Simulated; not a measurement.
# The cost of calculations on Sn24HSe24

The system is a supercell of composition Sn24HSe24 with a charge of +1 per cell. A run at the HSE06 level (49 atoms, 1×1×1 shifted k mesh) needed 32 s, on one NVIDIA H100 GPU and 2 threads of an AMD EPYC 7R13 (Zen 3). Every run below took under a minute.

Cell: 49 atoms, edges of 11.812, 12.624 and 9.117 Å, angles of 90°, 27.74 Å³ per atom. Single points with forces, computed with an electronic-structure code. Settings: no spin polarisation. Each one ran with one NVIDIA H100 GPU and 2 threads of an AMD EPYC 7R13 (Zen 3).
- PBE (plane waves to 420 eV with PAW (an earlier set); 2×2×2 shifted mesh): 5.7 s; gap 1.31 eV, largest force 0.104 eV/Å
- r²SCAN (plane waves to 500 eV with PAW (an earlier set); 1×1×1 shifted mesh): 5.3 s; gap 1.65 eV, largest force 0.237 eV/Å
- HSE06 (plane waves to 420 eV with PAW (an earlier set); 1×1×1 shifted mesh): 32 s; largest force 0.232 eV/Å

No ratio to PBE is drawn for r²SCAN or HSE06, since the runs differ in settings. At one k point in this cell, the results of HSE06 may be off.

Each time is the wall time of a single run on a host shared with other jobs, which makes it rough. Other jobs may have used the GPU too. The times of the program are those of a development build of December 2026. Gaps lie between the cell's highest filled and lowest empty level on the k mesh. The results hold for the settings shown, and need not be converged.
